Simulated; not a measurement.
# Timings for C2H6AlGaO: PBE, CCSD(T) and more

C2H6AlGaO has 11 atoms, and is taken here as neutral and with spin multiplicity 1. A run at the CCSD(T)/def2-TZVPP level (267 basis functions) needed 3.2 min, on 4 threads of an Arm Neoverse V2. Every run below took under five minutes.

Neighbour distances include: Ga–Al 2.91 Å, Ga–O 2.02 Å, Al–O 1.85 Å, C–O 1.36 Å. Single points, run with an electronic-structure code. Each run used 4 threads of an Arm Neoverse V2.

| Method | Basis | Energy (hartree) | Correlation energy (hartree) | HOMO–LUMO gap (eV) | Dipole (D) | Wall time | Notes |
| --- | --- | --- | --- | --- | --- | --- | --- |
| PBE-D4 | def2-TZVPP (267 functions) | −2321.78657 | – | 3.23 | 1.16 | 2.7 s | also forces |
| r²SCAN-D4 | def2-TZVPP (267 functions) | −2322.27353 | – | 3.48 | 1.13 | 5.5 s | also forces |
| PBE0-D4 | def2-TZVPP (267 functions) | −2321.85551 | – | 4.83 | – | 3.5 s |  |
| ωB97M-V | def2-TZVPP (267 functions) | −2322.21295 | – | 8.52 | 1.26 | 13 s | also forces |
| ωB97X-V | def2-TZVPP (267 functions) | −2322.12764 | – | 8.78 | – | 8.5 s |  |
| B2PLYP | def2-TZVPP (267 functions) | −2321.79289 | – | – | – | 6.5 s | 17 frozen orbitals |
| MP2 | def2-QZVPP (510 functions) | −2320.54300 | −1.16112 | – | – | 30 s | 17 frozen orbitals |
| CCSD(T) | def2-TZVPP (267 functions) | −2320.27178 | −0.94447 | – | – | 3.2 min | 17 frozen orbitals |

With matching settings and hardware, r²SCAN-D4/def2-TZVPP took about 2.0 times as long as PBE-D4/def2-TZVPP, and ωB97M-V/def2-TZVPP about 4.8 times. No ratio to PBE-D4/def2-TZVPP is drawn for the other higher levels, since the runs differ in settings.

The CCSD(T)/def2-TZVPP run was launched with `dft run in.yaml --threads 4 --pin off --events-out ev --progress --plain --max-ram 10444MiB`.

Each time is the wall time of a single run on a host shared with other jobs, which makes it rough. The times of the program are those of a development build of December 2026. Unless noted, its times include a search for a lower state from other starts. Results belong to these settings; their convergence is not shown here.
